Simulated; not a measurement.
# The cost of calculations on AsTe2

AsTe2 has 3 atoms, and is taken here with a charge of +1 and with spin multiplicity 5, which need not be its ground state. A run at the RPA@PBE/def2-TZVP level (148 basis functions) needed 5.5 s, on 4 threads of an Arm Neoverse V1, building on an earlier run.

Neighbour distances: As–Te 2.52 Å. Single points, run with an electronic-structure code. Settings: unrestricted; no search from other starts. Hardware for each run: 4 threads of an Arm Neoverse V1.

| Method | Basis | Energy (hartree) | Correlation energy (hartree) | Wall time | Notes |
| --- | --- | --- | --- | --- | --- |
| PBE-D4 | def2-TZVP (148 functions) | −2771.30590 | – | 2.6 s | core potential; started from an earlier run |
| r²SCAN-D4 | def2-TZVP (148 functions) | −2771.84458 | – | 6.0 s | core potential; started from an earlier run |
| HF | STO-3G (72 functions) | −15303.39564 | – | 3.3 s |  |
| B3LYP-D4 | def2-TZVP (148 functions) | −2771.86260 | – | 4.4 s | core potential; started from an earlier run |
| HSE06-D4 | def2-TZVP (148 functions) | −2771.39480 | – | 4.2 s | core potential; started from an earlier run |
| ωB97M-V | def2-TZVP (148 functions) | −2771.45096 | – | 19 s | core potential; started from an earlier run |
| B2PLYP | def2-TZVP (148 functions) | −2770.91370 | – | 7.0 s | 17 frozen orbitals; core potential; started from an earlier run |
| MP2 | def2-TZVP (148 functions) | −2769.06573 | −1.09224 | 4.2 s | 17 frozen orbitals; core potential; started from an earlier run |
| RPA@PBE | def2-TZVP (148 functions) | −2769.36487 | −1.44827 | 5.5 s | 17 frozen orbitals; core potential; started from an earlier run |

No ratio to PBE-D4/def2-TZVP is drawn for the higher levels, because of a start from an earlier run.

The RPA@PBE/def2-TZVP run was launched with `dft run in.yaml --threads 4 --pin off --events-out ev --progress --plain --max-ram 3916MiB`.

Each time is the wall time of a single run on a shared host, where other jobs can slow it. The times of the program are those of a development build of December 2026. Results belong to these settings; their convergence is not shown here.
